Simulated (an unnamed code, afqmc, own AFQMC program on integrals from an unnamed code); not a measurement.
# Ge2H3: results and run times by method

Ge2H3 has 5 atoms, and is taken here as neutral and with spin multiplicity 2. A run at the CCSDT(Q)/cc-pVTZ level (128 basis functions) needed 34 s in the unnamed code, on one NVIDIA H100 GPU and 2 threads of an AMD EPYC 7R13 (Zen 3).

Neighbour distances: Ge–Ge 2.49 Å, Ge–H 1.54 to 1.55 Å. The geometry need not be a minimum. Single points, computed with the unnamed code.

| Method | Basis | Energy (hartree) | Correlation energy (hartree) | Wall time | Hardware | Notes |
| --- | --- | --- | --- | --- | --- | --- |
| LDA | cc-pVTZ (128 functions) | −4149.47166 | – | 8.5 s | 1 × NVIDIA H100 + 2 threads, AMD EPYC 7R13 (Zen 3) | unrestricted |
| PBE | cc-pVTZ (128 functions) | −4155.18787 | – | 4.6 s | 1 × NVIDIA H100 + 2 threads, AMD EPYC 7R13 (Zen 3) | unrestricted |
| r²SCAN | cc-pVTZ (128 functions) | −4155.80158 | – | 6.5 s | 1 × NVIDIA H100 + 2 threads, AMD EPYC 7R13 (Zen 3) | unrestricted |
| HF | cc-pVTZ (128 functions) | −4152.51585 | – | 27 s | 1 thread, AMD EPYC 7R13 (Zen 3) | unrestricted |
| B3LYP | cc-pVTZ (128 functions) | −4155.92548 | – | 5.0 s | 1 × NVIDIA H100 + 2 threads, AMD EPYC 7R13 (Zen 3) | unrestricted |
| PBE0 | cc-pVTZ (128 functions) | −4155.29826 | – | 2.2 s | 1 × NVIDIA H100 + 2 threads, AMD EPYC 7R13 (Zen 3) | unrestricted |
| ωB97M-V | cc-pVTZ (128 functions) | −4155.58421 | – | 8.0 s | 1 × NVIDIA H100 + 2 threads, AMD EPYC 7R13 (Zen 3) | unrestricted |
| B2PLYP | cc-pVTZ (128 functions) | −4154.99495 | – | 6.5 s | 1 × NVIDIA H100 + 2 threads, AMD EPYC 7R13 (Zen 3) | 28 frozen orbitals; unrestricted |
| RPA@PBE | cc-pVTZ (128 functions) | −4152.87943 | −0.41173 | 9.0 s | 1 × NVIDIA H100 + 2 threads, AMD EPYC 7R13 (Zen 3) | 28 frozen orbitals; unrestricted |
| SC-NEVPT2(3,3) | cc-pVTZ (128 functions) | −4152.70876 | – | 8.0 s | 1 × NVIDIA H100 + 2 threads, AMD EPYC 7R13 (Zen 3) | frozen core; restricted open-shell |
| CCSD(T) | cc-pVTZ (128 functions) | −4152.75468 | −0.23883 | 24 s | 1 × NVIDIA H100 + 2 threads, AMD EPYC 7R13 (Zen 3) | 28 frozen orbitals; unrestricted |
| CCSD(T) | def2-QZVPP (268 functions) | −4152.77154 | −0.25018 | 55 s | 1 × NVIDIA H100 + 1 thread, AMD EPYC 7R13 (Zen 3) | 28 frozen orbitals; unrestricted |
| CCSDT(Q) | cc-pVTZ (128 functions) | −4152.75635 | −0.24050 | 34 s | 1 × NVIDIA H100 + 2 threads, AMD EPYC 7R13 (Zen 3) | 28 frozen orbitals; unrestricted |

No ratio to PBE/cc-pVTZ is drawn for the higher levels, because of different hardware or settings or searches for a lower state. CCSDT(Q)/cc-pVTZ lies 1.67 millihartree below CCSD(T)/cc-pVTZ.

The geometry is the same as above. Single points, run with afqmc (an in-house AFQMC program). Settings: unrestricted; 11 correlated electrons; integrals made beforehand.

| Method | Basis | Energy (hartree) | Hardware | Notes |
| --- | --- | --- | --- | --- |
| AFQMC/HF | cc-pVDZ (69 functions) | −4152.57319 | 1 thread, Arm Neoverse V2 | phaseless, with the HF trial state; statistical error 1.59 millihartree |
| AFQMC/HF | cc-pVQZ (226 functions) | −4152.76980 | 1 × NVIDIA H100 + 2 threads, AMD EPYC 7R13 (Zen 3) | phaseless, with the HF trial state; statistical error 1.46 millihartree |

Another geometry was used too. Neighbour distances: Ge–Ge 2.48 Å, Ge–H 1.47 to 1.64 Å. The geometry need not be a minimum. Single points, run with the unnamed code. Settings: cc-pVDZ (69 functions); unrestricted. Hardware for each run: 1 thread of an Arm Neoverse V1.

| Method | Energy (hartree) | Correlation energy (hartree) | Wall time | Notes |
| --- | --- | --- | --- | --- |
| PBE | −4155.04076 | – | 11 s |  |
| MP2 | −4152.51969 | −0.15365 | 19 s | 28 frozen orbitals |

No cost ratio is given, because of searches for a lower state.

The CCSDT(Q)/cc-pVTZ run was launched with `dft run in.yaml --threads 2 --pin off --events-out ev --progress --plain --max-ram 16896MiB --backend cuda --devices 0, --max-vram 18GiB`.

Each time is the wall time of a single run on a shared host, where other jobs can slow it. Other jobs may have used the GPU too. The times of the unnamed code are those of a development build of December 2026. Unless noted, its times include a search for a lower state from other starts. Results belong to these settings; their convergence is not shown here.
